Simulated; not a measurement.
# How long does r²SCAN take for Zr7GeO16?

The system is a periodic cell of composition Zr7GeO16. A relaxation of cell and atoms at the r²SCAN level (24 atoms, 2×4×4 k mesh) needed 40 s, on 8 threads of an Intel Xeon Platinum 8259CL (Cascade Lake).

Starting cell: 24 atoms, space group P4/mmm, edges of 10.125, 5.062 and 5.062 Å, angles of 90°, 10.81 Å³ per atom. Relaxations of cell and atoms, computed with an electronic-structure code. Settings: no spin polarisation.
- PBE (plane waves to 420 eV with PAW (an earlier set); 4×8×8 mesh; also fields on a grid): 93 s on 8 threads of an Intel Xeon 6975P-C (Granite Rapids); relaxed volume 10.99 Å³/atom, no gap
- PBEsol (plane waves to 420 eV with PAW (an earlier set); 4×8×8 mesh; also fields on a grid): 85 s on 8 threads of an Intel Xeon 6975P-C (Granite Rapids); relaxed volume 10.65 Å³/atom, no gap
- r²SCAN (plane waves to 500 eV with PAW (an earlier set); 2×4×4 mesh): 40 s on 8 threads of an Intel Xeon Platinum 8259CL (Cascade Lake); relaxed volume 10.78 Å³/atom, gap 0.56 eV

No ratio to PBE is drawn for r²SCAN, since the runs differ in hardware and settings.

The r²SCAN run was launched with `dft run input.yaml --threads 8 --pin off --max-ram 24576MiB --backend cpu --events-out ev --progress --plain --runs-dir out`.

Each time is the wall time of a single run on a host shared with other jobs, which makes it rough. The program was a development build of December 2026, and later builds may differ in speed. Gaps are read on the k mesh, which can miss the band edges. The results hold for the settings shown, and need not be converged.
